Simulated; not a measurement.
# Timings for Ti2S4: PBE and r²SCAN

The system is a sheet of composition Ti2S4. A run at the r²SCAN level (6 atoms, 12×12×1 k mesh) took 11 min, on 1 thread of an Intel Xeon at 2.5 GHz (Skylake/Cascade Lake).

Cell: 6 atoms, edges of 3.365, 3.365 and 40.304 Å, angles of 90°, 90° and 120°. Single points with forces, stress, bands on a path, DOS, Bader charges, populations and fields on a grid, run with an electronic-structure code. Settings: a 12×12×1 k mesh; no spin polarisation. Each run used 1 thread of an Intel Xeon at 2.5 GHz (Skylake/Cascade Lake).
- PBE-D3(BJ) (plane waves to 420 eV with PAW): 6.8 min; no gap, largest force 0.000 eV/Å
- r²SCAN (plane waves to 500 eV with PAW): 11 min; gap 0.07 eV, largest force 0.209 eV/Å

No ratio is drawn from the two times, since the runs differ in settings.

The r²SCAN run was launched with `dft run input.yaml --threads 1 --pin off --max-ram 2560MiB --backend cpu --events-out ev --progress --plain --runs-dir out`.

Each time is the wall time of a single run on a host shared with other jobs, which makes it rough. The times of the program are those of a development build of December 2026. Gaps are read on the k mesh, which can miss the band edges. Results belong to these settings; their convergence is not shown here.
